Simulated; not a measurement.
# The cost of calculations on LiScPt2

The system is a crystal of composition LiScPt2. A relaxation of cell and atoms at the r²SCAN level (4 atoms, 12×12×12 k mesh) finished in 80 s, on 1 thread of an Arm Neoverse V1. Every run below took under five minutes.

Starting cell: 4 atoms, space group Fm-3m, edges of 4.452 Å, angles of 60°, 15.60 Å³ per atom. Relaxations of cell and atoms, run with an electronic-structure code. Settings: a 12×12×12 k mesh; no spin polarisation. Hardware for each run: 1 thread of an Arm Neoverse V1.

| Method | Basis | Relaxed volume (Å³/atom) | Gap (eV) | Wall time |
| --- | --- | --- | --- | --- |
| PBE | PAW, 420 eV | 15.87 | none | 29 s |
| r²SCAN | PAW, 500 eV | 15.52 | none | 80 s |

No cost ratio is given, since the runs differ in settings.

The r²SCAN run was launched with `dft run input.yaml --threads 1 --pin off --max-ram 2560MiB --backend cpu --events-out ev --progress --plain --runs-dir out`.

Times are wall-clock times, each measured once on a shared host, where other jobs can slow it. The times of the program are those of a development build of December 2026. The results hold for the settings shown, and need not be converged.
